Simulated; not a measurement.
# What PBE and HSE06 cost for Y3GaN4

The system is a crystal of composition Y3GaN4. A run at the HSE06 level (8 atoms, 4×4×4 k mesh) took 2.7 min, on 4 threads of an Arm Neoverse V2. Every run below took under five minutes.

Cell: 8 atoms, space group Cm, edges of 6.370, 6.370 and 6.721 Å, angles of 121.9°, 121.9° and 34.3°, 15.98 Å³ per atom. Single points with forces, stress and bands on a path, run with an electronic-structure code. Settings: no spin polarisation. Each one ran with 4 threads of an Arm Neoverse V2.

| Method | Basis | k mesh | Gap (eV) | Pressure (GPa) | Largest force (eV/Å) | Wall time | Notes |
| --- | --- | --- | --- | --- | --- | --- | --- |
| PBE | PAW, 420 eV | 8×8×6 | 1.08 | 1.7 | 0.240 | 23 s | also fields on a grid |
| r²SCAN | PAW, 500 eV | 8×8×6 | 1.42 | 0.0 | 0.002 | 41 s | also fields on a grid |
| HSE06 | PAW, 420 eV | 4×4×4 | 2.07 | −1.0 | 0.107 | 2.7 min | also fields on a grid |
| PBE0 | PAW, 420 eV | 4×4×4 | 2.73 | −1.0 | 0.101 | 2.9 min |  |

No ratio to PBE is drawn for r²SCAN, HSE06 or PBE0, since the runs differ in settings.

Starting cell: 8 atoms, space group Cm, edges of 6.398, 6.398 and 6.733 Å, angles of 121.8°, 121.8° and 34.3°, 16.20 Å³ per atom. Relaxation of cell and atoms, run with an electronic-structure code. Further output: fields on a grid. Settings: plane waves to 500 eV with PAW; a 6×6×4 k mesh; no spin polarisation. r²SCAN took 1.7 min on 4 threads of an Arm Neoverse V2. Result: relaxed volume 15.98 Å³/atom, gap 1.42 eV.

The HSE06 run was launched with `dft run input.yaml --threads 4 --pin off --max-ram 6451MiB --backend cpu --events-out ev --progress --plain --runs-dir out`.

Each time is the wall time of a single run on a host shared with other jobs, which makes it rough. The times of the program are those of a development build of December 2026. Gaps are read on the k mesh, which can miss the band edges. The results hold for the settings shown, and need not be converged.
